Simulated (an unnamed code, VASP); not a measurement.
# The cost of calculations on Pt2HgN2

The system is a crystal of composition Pt2HgN2. A relaxation of cell and atoms at the r²SCAN+rVV10 level (10 atoms, 6×6×4 k mesh) finished in 99 s in the unnamed code, on 4 threads of an Intel Xeon Platinum 8488C (Sapphire Rapids).

Starting cell: 10 atoms, space group C2/m, edges of 5.737, 5.737 and 6.318 Å, angles of 105.5°, 105.5° and 120.8°, 15.02 Å³ per atom. Relaxation of cell and atoms, computed with the unnamed code. Settings: plane waves to 500 eV with PAW; a 6×6×4 k mesh; no spin polarisation. r²SCAN+rVV10 took 99 s on 4 threads of an Intel Xeon Platinum 8488C (Sapphire Rapids). Result: relaxed volume 15.11 Å³/atom, no gap.

The cell is the same as at the start above. Single point with forces and stress, computed with VASP 6.6.1. Settings: plane waves to 600 eV with PAW (Hg, N, Pt); a 6×6×4 k mesh; no spin polarisation; PBEsol. Result: no gap, pressure 0.5 GPa, largest force 0.111 eV/Å.

The r²SCAN+rVV10 run was launched with `dft run input.yaml --threads 4 --pin off --max-ram 4608MiB --backend cpu --events-out ev --progress --plain --runs-dir out`.

Each time is the wall time of a single run on a shared host, where other jobs can slow it. The times of the unnamed code are those of a development build of December 2026. The results hold for the settings shown, and need not be converged.
